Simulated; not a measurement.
# What BLYP and B3LYP cost for AlN2H4F

AlN2H4F has 8 atoms, and is taken here as neutral and with spin multiplicity 1. A geometry optimisation at the B3LYP/def2-SVP level (80 basis functions) finished in 17 s, on 1 thread of an Intel Xeon 6975P-C (Granite Rapids). Every run below took under five minutes.

Neighbour distances at the start: Al–F 1.69 Å, Al–N 1.92 Å, N–H 1.06 Å. Geometry optimisations, run with an electronic-structure code.
- BLYP-D4 (def2-SVP, 80 functions): 53 s on 1 thread of an Arm Neoverse N1; energy −454.05112 hartree, dipole 2.47 D
- r²SCAN-D4 (STO-3G, 28 functions): 86 s on 1 thread of an Arm Neoverse N1; energy −448.33878 hartree, dipole 0.96 D
- HF (def2-SVP, 80 functions): 14 s on 1 thread of an Arm Neoverse V2; energy −452.50067 hartree, dipole 2.60 D
- B3LYP (def2-SVP, 80 functions): 17 s on 1 thread of an Intel Xeon 6975P-C (Granite Rapids); energy −454.11434 hartree, dipole 2.52 D
- PBE0 (def2-SVP, 80 functions): 42 s on 1 thread of an Arm Neoverse V2; energy −453.75426 hartree, dipole 2.55 D

No ratio to BLYP-D4/def2-SVP is drawn for r²SCAN-D4/STO-3G, B3LYP/def2-SVP or PBE0/def2-SVP, since the runs differ in hardware or settings.

The B3LYP/def2-SVP run was launched with `dft run input.yaml --threads 1 --pin off --max-ram 2048MiB --backend cpu --events-out ev --progress --plain --runs-dir out`.

Times are wall-clock times, each measured once on a shared host, where other jobs can slow it. The times of the program are those of a development build of December 2026. Unless noted, its times include a search for a lower state from other starts. Results belong to these settings; their convergence is not shown here.
